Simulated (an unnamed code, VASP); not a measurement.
# What PBEsol and HSE06 cost for Ga8Sb3P5

The system is a crystal of composition Ga8Sb3P5. A run at the HSE06 level (16 atoms, 2×2×2 k mesh) finished in 19 min in VASP, on one NVIDIA H100 GPU and 4 MPI ranks on an AMD EPYC 7R13 (Zen 3).

Cell: 16 atoms, space group I-4m2, edges of 8.056, 8.056 and 8.041 Å, angles of 60.1°, 60.1° and 59.9°, 23.06 Å³ per atom. Single points with forces and stress, run with VASP 6.6.1. Settings: no spin polarisation.

| Method | Basis | k mesh | Gap (eV) | Pressure (GPa) | Largest force (eV/Å) | Wall time | Hardware | Notes |
| --- | --- | --- | --- | --- | --- | --- | --- | --- |
| PBEsol | PAW (Ga_d, P, Sb), 520 eV | 4×4×4 | none | 0.1 | 0.023 | 17 min | 1 MPI rank, Intel Xeon Platinum 8488C (Sapphire Rapids) | also fields on a grid |
| r²SCAN | PAW (Ga_d, P, Sb), 550 eV | 4×4×4 | 0.34 | 0.7 | 0.036 | 32 min | 1 MPI rank, AMD EPYC (Zen 5) |  |
| HSE06 | PAW (Ga_d, P, Sb), 400 eV | 2×2×2 | 0.76 | 0.9 | 0.155 | 19 min | 1 × NVIDIA H100 + 4 MPI ranks, AMD EPYC 7R13 (Zen 3) | PRECFOCK = Fast |

No ratio to PBEsol is drawn for r²SCAN or HSE06, since the runs differ in hardware and settings. The times of r²SCAN and HSE06 include a first step with PBE, which took 9.9 min and 3.2 min. A busy host probably lengthened the run of HSE06.

The cell is the same as above. Single points with analysis of states, run with the unnamed code. Settings: no spin polarisation. Each run used 8 threads of an Intel Xeon 6975P-C (Granite Rapids).

| Method | Basis | k mesh | Gap (eV) |
| --- | --- | --- | --- |
| PBEsol | PAW, 420 eV | 4×4×4 | none |
| r²SCAN | PAW, 500 eV | 4×4×4 | 0.36 |
| HSE06 | PAW, 420 eV | 2×2×2 | 0.74 |

No ratio to PBEsol is drawn for r²SCAN or HSE06, since the runs differ in settings.

Each step of the HSE06 (VASP) run was launched with `mpirun -np 4 vasp_std > vasp.out`.

Times are wall-clock times, each measured once on a host shared with other jobs, which makes it rough. Other jobs may have used the GPU too. Gaps are read on the k mesh, which can miss the band edges. The results hold for the settings shown, and need not be converged.
